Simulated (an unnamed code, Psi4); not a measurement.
GaH3Cl at 6 levels of theory: results, times and hardware

GaH3Cl has 5 atoms, and is taken here as neutral and with spin multiplicity 2. A run at the CCSD(T)/def2-TZVPPD level (156 basis functions) took 48 s in the unnamed code, on 4 threads of an Intel Xeon at 2.7 GHz, building on an earlier run.

Neighbour distances: Ga–Cl 2.34 Å, Ga–H 1.61 Å. Single points, computed with the unnamed code. Settings: unrestricted. Each one ran with 4 threads of an Intel Xeon at 2.7 GHz.

Method     Basis                        Energy (hartree)  Correlation energy (hartree)  Wall time  Notes
PBE-D4     def2-TZVPD (127 functions)   −2386.32070       –                             3.3 s      no search from other starts; started from an earlier run
r²SCAN-D4  def2-TZVPD (127 functions)   −2386.76118       –                             6.0 s      no search from other starts; started from an earlier run
PBE0-D4    def2-TZVPD (127 functions)   −2386.38854       –                             19 s
CCSD(T)    def2-TZVPPD (156 functions)  −2384.90772       −0.48934                      48 s       14 frozen orbitals; no search from other starts; started from an earlier run

No ratio to PBE-D4/def2-TZVPD is drawn for r²SCAN-D4/def2-TZVPD, PBE0-D4/def2-TZVPD or CCSD(T)/def2-TZVPPD, because of different settings or a start from an earlier run. The T1 diagnostic reaches 0.050, so coupled cluster is less dependable here than usual.

Another geometry was used too. Neighbour distances: Ga–Cl 2.09 Å, Ga–H 1.57 Å. Single points, run with Psi4 1.11. Settings: unrestricted.

Method       Basis                    Energy (hartree)  Dipole (D)  Hardware                                       Notes
MN15-D3(BJ)  pcseg-3 (231 functions)  −2387.15842       1.43        1 thread, AMD EPYC 7R43 (Zen 3)                density fitting
DSD-PBEP86   cc-pVTZ (119 functions)  −2385.67067       –           1 thread, Intel Xeon 6975P-C (Granite Rapids)  14 frozen orbitals; density fitting for correlation

The CCSD(T)/def2-TZVPPD run was launched with:
    dft run in.yaml --threads 4 --pin off --events-out ev --progress --plain --max-ram 3916MiB

Each time is the wall time of a single run on a host shared with other jobs, which makes it rough. The times of the unnamed code are those of a development build of December 2026. Unless noted, its times include a search for a lower state from other starts. The results hold for the settings shown, and need not be converged.
